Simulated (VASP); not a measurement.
# What PBE and r²SCAN cost for PmN

The system is a crystal of composition PmN. A run at the r²SCAN level (2 atoms, 12×12×12 k mesh) took 7.2 min in VASP, with 1 MPI rank on an Intel Xeon Platinum 8488C (Sapphire Rapids). Every run below took under ten minutes.

Cell: 2 atoms, space group Pm-3m, edges of 3.067 Å, angles of 90°, 14.43 Å³ per atom. Single points, run with VASP 6.6.1. Settings: a 12×12×12 k mesh.
- PBE (plane waves to 600 eV with PAW (N, Pm); no spin polarisation): 66 s with 1 MPI rank on an AMD EPYC (Zen 5); no gap, pressure −11.1 GPa
- r²SCAN (plane waves to 800 eV with PAW (N, Pm); spin-polarised; also populations and fields on a grid): 7.2 min with 1 MPI rank on an Intel Xeon Platinum 8488C (Sapphire Rapids); no gap, pressure 0.8 GPa, net moment 4.00 μB

No ratio is drawn from the two times, since the runs differ in hardware and settings. The time of r²SCAN includes a first step with PBE, which took 2.1 min.

Each step of the r²SCAN run was launched with `mpirun -np 1 vasp_std > vasp.out`.

Times are wall-clock times, each measured once on a host shared with other jobs, which makes it rough. Some runs may not have reached the lowest state. The results hold for the settings shown, and need not be converged.
